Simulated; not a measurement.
# What PBE and CCSD(T) cost for C2H4NSi

C2H4NSi has 8 atoms, and is taken here with a charge of −1 and with spin multiplicity 1. A run at the CCSD(T)/def2-TZVPPD level (227 basis functions) finished in 31 s, on 2 threads of an AMD EPYC 9B45 (Zen 5). Every run below took under a minute.

Neighbour distances include: Si–C 1.73 Å, C–N 1.44 Å, C–C 1.32 Å, Si–H 1.55 Å. Single points, run with an electronic-structure code. Settings: def2-TZVPPD (227 functions). Hardware for each run: 2 threads of an AMD EPYC 9B45 (Zen 5).

| Method | Energy (hartree) | Correlation energy (hartree) | HOMO–LUMO gap (eV) | Wall time | Notes |
| --- | --- | --- | --- | --- | --- |
| PBE-D4 | −422.55832 | – | – | 1.1 s |  |
| r²SCAN-D4 | −422.75883 | – | – | 2.1 s |  |
| B3LYP-D4 | −422.90178 | – | – | 1.6 s |  |
| PBE0-D4 | −422.58469 | – | 4.07 | 1.4 s |  |
| ωB97M-V | −422.78555 | – | – | 4.3 s |  |
| CCSD(T) | −422.13727 | −0.72770 | – | 31 s | 8 frozen orbitals |

At the same numerical settings on the same kind of machine, r²SCAN-D4 took about 1.9 times as long as PBE-D4, ωB97M-V about 3.7 times and CCSD(T) about 27 times.

The CCSD(T) run was launched with `dft run in.yaml --threads 2 --pin off --events-out ev --progress --plain --max-ram 4352MiB`.

Times are wall-clock times, each measured once on a shared host, where other jobs can slow it. The program was a development build of December 2026, and later builds may differ in speed. Unless noted, its times include a search for a lower state from other starts. The results hold for the settings shown, and need not be converged.
